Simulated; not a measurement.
# What HF and r²SCAN cost for InSi3H4F

InSi3H4F has 9 atoms, and is taken here as neutral and with spin multiplicity 1. A run at the r²SCAN-D4/def2-SVP level (114 basis functions) finished in 2.8 s, on 2 threads of an Intel Xeon Platinum 8259CL (Cascade Lake).

Neighbour distances: In–F 2.09 Å, Si–Si 2.23 to 2.25 Å, Si–H 1.48 to 1.50 Å. No bond of normal length joins InF and Si3H4, which come within 3.08 Å. Single points, run with an electronic-structure code. Hardware for each run: 2 threads of an Intel Xeon Platinum 8259CL (Cascade Lake).

| Method | Basis | Energy (hartree) | HOMO–LUMO gap (eV) | Wall time | Notes |
| --- | --- | --- | --- | --- | --- |
| r²SCAN-D4 | def2-SVP (114 functions) | −1160.40303 | 1.63 | 2.8 s | no search from other starts; core potential |
| HF | STO-3G (63 functions) | −6639.79925 | – | 2.0 s |  |

No ratio is drawn from the two times, since the runs differ in settings.

The r²SCAN-D4/def2-SVP run was launched with `dft run input.yaml --threads 2 --pin off --max-ram 4350MiB --events-out events.jsonl --progress --plain --runs-dir runs`.

Each time is the wall time of a single run on a shared host, where other jobs can slow it. The times of the program are those of a development build of December 2026. Unless noted, its times include a search for a lower state from other starts. The results hold for the settings shown, and need not be converged.
